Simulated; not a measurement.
CH9CuN4: results and run times by method

CH9CuN4 has 15 atoms, and is taken here with a charge of +2 and with spin multiplicity 3, which need not be its ground state. A run at the CCSD(T)/def2-SVP level (146 basis functions) took 2.5 min, on 4 threads of an Arm Neoverse V2, building on an earlier run. Every run below took under five minutes.

Neighbour distances: Cu–N 2.06 to 2.07 Å, Cu–C 1.93 Å, C–N 1.17 Å, N–H 1.02 to 1.03 Å. Single points, run with an electronic-structure code. Settings: unrestricted; no search from other starts. Each run used 4 threads of an Arm Neoverse V2.

Method   Basis                      Energy (hartree)  Correlation energy (hartree)  Wall time  Notes
PBE-D4   def2-TZVP (254 functions)  −1901.91238       –                             13 s       started from an earlier run
PBE0-D4  def2-TZVP (254 functions)  −1901.90543       –                             32 s
CCSD(T)  def2-SVP (146 functions)   −1899.92798       −1.11216                      2.5 min    14 frozen orbitals; started from an earlier run

No ratio to PBE-D4/def2-TZVP is drawn for PBE0-D4/def2-TZVP or CCSD(T)/def2-SVP, since the runs differ in settings.

The starting geometry is the same as above. Geometry optimisation, computed with an electronic-structure code. Settings: def2-SVP (146 functions); unrestricted; no search from other starts. r²SCAN-D4 took 66 s on 4 threads of an Arm Neoverse V2. Result: energy −1901.78505 hartree.

The CCSD(T)/def2-SVP run was launched with:
    dft run in.yaml --threads 4 --pin off --events-out ev --progress --plain --max-ram 4787MiB

Each time is the wall time of a single run on a host shared with other jobs, which makes it rough. The times of the program are those of a development build of December 2026. The results hold for the settings shown, and need not be converged.
